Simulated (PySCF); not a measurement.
# C5H8Se at 2 levels of theory: results, times and hardware

C5H8Se (SMILES C=CC1CC[Se]1) has 14 atoms, and is taken here as neutral and with spin multiplicity 1. An NMR calculation at the PBE0/pcSseg-1 level (166 basis functions) took 21 s in PySCF, on 1 thread of an Arm Neoverse V2. Every run below took under a minute.

Neighbour distances: C–Se 1.99 to 2.04 Å, C–C 1.32 to 1.53 Å, C–H 1.08 to 1.09 Å. NMR calculations with field gradients, computed with PySCF 2.14.0 (with in-house routines). Settings: pcSseg-1 (166 functions); density fitting. Each run used 1 thread of an Arm Neoverse V2.
- OLYP (also a triplet excitation): 24 s; mean C shielding 108.3 ppm, mean H shielding 27.58 ppm, HOMO–LUMO gap 3.20 eV
- PBE0 (also fields on a grid): 21 s; mean C shielding 110.2 ppm, mean H shielding 27.54 ppm, HOMO–LUMO gap 5.22 eV

No ratio is drawn from the two times, since the runs differ in settings.

Times are wall-clock times, each measured once on a host shared with other jobs, which makes it rough. The results hold for the settings shown, and need not be converged.
